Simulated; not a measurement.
# Timings for C2H2BI: PBE, CCSD(T) and more

C2H2BI has 6 atoms, and is taken here as neutral and with spin multiplicity 1. A run at the CCSD(T)/def2-TZVPP level (171 basis functions) took 77 s, on 2 threads of an Arm Neoverse V1.

Neighbour distances include: C–I 2.11 Å, C–C 1.30 Å, B–C 1.36 Å, C–H 1.09 Å. Single points, run with an electronic-structure code. Settings: def2-TZVPP (171 functions); core potential. Hardware for each run: 2 threads of an Arm Neoverse V1.
- PBE-D4: 2.2 s; energy −399.75839 hartree
- r²SCAN-D4: 4.8 s; energy −399.95814 hartree
- B3LYP-D4: 3.2 s; energy −400.01885 hartree
- PBE0-D4: 3.2 s; energy −399.78638 hartree, HOMO–LUMO gap 3.76 eV
- ωB97M-V: 9.5 s; energy −399.83972 hartree
- CCSD(T) (7 frozen orbitals): 77 s; energy −399.08915 hartree, correlation energy −0.91781 hartree

With matching settings and hardware, r²SCAN-D4 took about 2.2 times as long as PBE-D4, ωB97M-V about 4.4 times and CCSD(T) about 36 times.

The CCSD(T) run was launched with `dft run in.yaml --threads 2 --pin off --events-out ev --progress --plain --max-ram 4352MiB`.

Each time is the wall time of a single run on a host shared with other jobs, which makes it rough. The times of the program are those of a development build of December 2026. Unless noted, its times include a search for a lower state from other starts. Results belong to these settings; their convergence is not shown here.
